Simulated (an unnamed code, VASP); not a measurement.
# Bi7Cl24: results and run times by method

The system is a supercell of composition Bi7Cl24 with a charge of −3 per cell. A run at the r²SCAN level (31 atoms, 2×2×2 k mesh) finished in 68 min in VASP, with 1 MPI rank on an Intel Xeon.

Starting cell: 31 atoms, edges of 10.937, 10.019 and 11.752 Å, angles of 59.7°, 52.3° and 68.1°, 28.23 Å³ per atom. Relaxation of the atoms, run with the unnamed code. Further output: populations and field gradients. Settings: plane waves to 420 eV with PAW; a 2×2×2 k mesh; no spin polarisation; PBE. Result: gap 2.98 eV.

Cell: 31 atoms, edges of 10.937, 10.019 and 11.752 Å, angles of 59.7°, 52.3° and 68.1°, 28.23 Å³ per atom. Its atoms' positions may differ from those above. Single point with forces, stress and field gradients, computed with VASP 6.6.1. Settings: plane waves to 440 eV with PAW (Bi_d, Cl); a 2×2×2 k mesh; no spin polarisation. r²SCAN took 68 min with 1 MPI rank on an Intel Xeon. Result: largest force 0.204 eV/Å.

The time of r²SCAN includes a first step with PBE, which took 19 min.

Each step of the r²SCAN run was launched with `mpirun -np 1 vasp_std > vasp.out`.

Times are wall-clock times, each measured once on a host shared with other jobs, which makes it rough. Gaps lie between the cell's highest filled and lowest empty level on the k mesh. The results hold for the settings shown, and need not be converged.
